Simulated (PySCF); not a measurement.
# What KT3 and PBE0 cost for C4HNO2

C4HNO2 (SMILES N#CC#CC(=O)O) has 8 atoms, and is taken here as neutral and with spin multiplicity 1. A TDDFT calculation at the PBE0/def2-SVPD level (154 basis functions) took 11 s in PySCF, on 1 thread of an Intel Xeon Platinum 8488C (Sapphire Rapids). Every run below took under a minute.

Neighbour distances: C–O 1.20 to 1.33 Å, C–N 1.15 Å, C–C 1.21 to 1.44 Å, O–H 0.97 Å. TDDFT calculation with polarisability and fields on a grid, run with PySCF 2.14.0 (with in-house routines). Settings: def2-SVPD (154 functions); density fitting. PBE0 (6 singlets and 2 triplets) took 11 s on 1 thread of an Intel Xeon Platinum 8488C (Sapphire Rapids). Result: lowest singlet excitation 4.23 eV, HOMO–LUMO gap 6.04 eV.

Neighbour distances: C–O 1.20 to 1.33 Å, C–N 1.15 Å, C–C 1.21 to 1.44 Å, O–H 0.97 Å. NMR calculation, run with PySCF 2.14.0 (with in-house routines). Settings: pcSseg-1 (124 functions); density fitting. KT3 took 12 s on 1 thread of an Arm Neoverse V1. Result: mean C shielding 94.2 ppm, mean H shielding 25.34 ppm, HOMO–LUMO gap 3.85 eV.

Each time is the wall time of a single run on a shared host, where other jobs can slow it. Results belong to these settings; their convergence is not shown here.
